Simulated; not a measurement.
# The cost of calculations on AlNH7OF

AlNH7OF has 11 atoms, and is taken here as neutral and with spin multiplicity 1. A geometry optimisation at the PBE0/def2-SVP level (95 basis functions) took 40 s, on 2 threads of an Arm Neoverse V1. Every run below took under a minute.

Neighbour distances at the start include: Al–N 1.87 Å, Al–H 1.58 Å, F–H 0.91 Å, O–H 0.96 to 0.97 Å. No bond of normal length joins AlNH4, HF and H2O, which come within 2.25 Å. Geometry optimisation, run with an electronic-structure code. Settings: def2-SVP (95 functions). PBE0 took 40 s on 2 threads of an Arm Neoverse V1. Result: energy −475.95761 hartree, dipole 4.27 D.

Neighbour distances at the start include: Al–N 1.88 Å, Al–H 1.59 Å, F–H 0.92 Å, O–H 0.98 Å. No bond of normal length joins AlNH4, HF and H2O, which come within 2.25 Å. Geometry optimisation, run with an electronic-structure code. Settings: def2-SVP (95 functions). PBE-D4 took 44 s on 2 threads of an AMD EPYC 7R43 (Zen 3). Result: energy −475.92600 hartree, dipole 4.13 D.

The PBE0 run was launched with `dft run input.yaml --threads 2 --pin off --max-ram 3072MiB --backend cpu --events-out ev --progress --plain --runs-dir out`.

Each time is the wall time of a single run on a shared host, where other jobs can slow it. The program was a development build of December 2026, and later builds may differ in speed. Unless noted, its times include a search for a lower state from other starts. Results belong to these settings; their convergence is not shown here.
